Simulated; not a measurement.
# C5H6N2Si: results and run times by method

C5H6N2Si (SMILES C#Cc1ncc([SiH3])[nH]1) has 14 atoms, and is taken here as neutral and with spin multiplicity 1. A run at the r²SCAN-D4/def2-SVP level (146 basis functions) finished in 6.6 s, on 2 threads of an Intel Xeon at 2.5 GHz (Skylake/Cascade Lake). Every run below took under ten seconds.

Neighbour distances include: Si–C 1.87 Å, C–N 1.32 to 1.37 Å, C–C 1.20 to 1.40 Å, Si–H 1.46 to 1.47 Å. Single points, run with an electronic-structure code. Each run used 2 threads of an Intel Xeon at 2.5 GHz (Skylake/Cascade Lake).

| Method | Basis | Energy (hartree) | HOMO–LUMO gap (eV) | Wall time | Notes |
| --- | --- | --- | --- | --- | --- |
| r²SCAN-D4 | def2-SVP (146 functions) | −592.54820 | 4.28 | 6.6 s | no search from other starts |
| HF | STO-3G (50 functions) | −583.50193 | – | 1.3 s |  |

No cost ratio is given, since the runs differ in settings.

The r²SCAN-D4/def2-SVP run was launched with `dft run input.yaml --threads 2 --pin off --max-ram 5220MiB --events-out events.jsonl --progress --plain --runs-dir runs`.

Times are wall-clock times, each measured once on a shared host, where other jobs can slow it. The program was a development build of December 2026, and later builds may differ in speed. Unless noted, its times include a search for a lower state from other starts. The results hold for the settings shown, and need not be converged.
